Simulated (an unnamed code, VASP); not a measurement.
# How long does r²SCAN take for Nb5N5?

The system is a slab of composition Nb5N5. A relaxation of the atoms at the r²SCAN level (10 atoms, 12×10×1 k mesh) needed 4.5 min in the unnamed code, on 4 threads of an Intel Xeon Platinum 8259CL (Cascade Lake).

Starting cell: 10 atoms, edges of 3.120, 4.412 and 20.239 Å, angles of 90°. Relaxation of the atoms, computed with the unnamed code. Further output: fields on a grid. Settings: plane waves to 500 eV with PAW (an earlier set); a 12×10×1 k mesh; no spin polarisation. r²SCAN took 4.5 min on 4 threads of an Intel Xeon Platinum 8259CL (Cascade Lake). Result: no gap.

Another structure of this composition, at the start: 10 atoms, edges of 3.127, 3.127 and 26.488 Å, angles of 90°, 90° and 120°. Relaxation of the atoms, computed with VASP 6.6.1. Settings: plane waves to 520 eV with PAW (N, Nb_sv); a 12×12×1 k mesh; no spin polarisation; PBE. Result: no gap.

The r²SCAN run was launched with `dft run input.yaml --threads 4 --pin off --max-ram 10240MiB --backend cpu --events-out ev --progress --plain --runs-dir out`.

Times are wall-clock times, each measured once on a shared host, where other jobs can slow it. The times of the unnamed code are those of a development build of December 2026. Results belong to these settings; their convergence is not shown here.
